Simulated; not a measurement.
# NH2SO2F: results and run times by method

NH2SO2F (SMILES NS(=O)(=O)F) has 7 atoms, and is taken here as neutral and with spin multiplicity 3, which need not be its ground state. A run at the PBE0/def2-TZVPD level (221 basis functions) took 39 s, on 1 thread of an Arm Neoverse V1. Every run below took under a minute.

Neighbour distances: S–F 1.61 Å, S–O 1.43 Å, N–S 1.63 Å, N–H 1.02 Å. Single point, computed with an electronic-structure code. Settings: def2-TZVPD (221 functions); unrestricted. PBE0 took 39 s on 1 thread of an Arm Neoverse V1. Result: energy −703.86888 hartree.

Another geometry was used too. Neighbour distances: S–F 1.62 Å, S–O 1.41 Å, N–S 1.63 Å, N–H 1.00 Å. Single point, run with an electronic-structure code. Settings: def2-SVP (84 functions); unrestricted; no search from other starts. r²SCAN-D4 took 4.5 s on 1 thread of an Arm Neoverse V1. Result: energy −703.56875 hartree.

The PBE0/def2-TZVPD run was launched with `dft run input.yaml --threads 1 --pin off --max-ram 2610MiB --events-out events.jsonl --progress --plain --runs-dir runs`.

Times are wall-clock times, each measured once on a host shared with other jobs, which makes it rough. The program was a development build of December 2026, and later builds may differ in speed. Unless noted, its times include a search for a lower state from other starts. The results hold for the settings shown, and need not be converged.
